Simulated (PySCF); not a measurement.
# Timings for C10H24Se2Si: KT3 and PBE0

C10H24Se2Si (SMILES CCCC[Se][Si](C)(C)[Se]CCCC) has 37 atoms, and is taken here as neutral and with spin multiplicity 1. An NMR calculation at the PBE0/pcSseg-2 level (865 basis functions) needed 69 s in PySCF, on 4 threads of an Arm Neoverse V2. Every run below took under five minutes.

Neighbour distances include: Si–Se 2.29 Å, C–Se 1.96 to 1.97 Å, Si–C 1.88 Å, C–C 1.52 to 1.53 Å. NMR calculations, computed with PySCF 2.14.0 (with in-house routines). Settings: pcSseg-2 (865 functions); density fitting. Each one ran with 4 threads of an Arm Neoverse V2.
- KT3: 29 s; mean C shielding 155.0 ppm, mean H shielding 30.03 ppm, HOMO–LUMO gap 4.26 eV
- PBE0: 69 s; mean C shielding 159.0 ppm, mean H shielding 29.97 ppm, HOMO–LUMO gap 6.16 eV

No ratio is drawn from the two times, since the runs differ in settings.

Each time is the wall time of a single run on a shared host, where other jobs can slow it. Results belong to these settings; their convergence is not shown here.
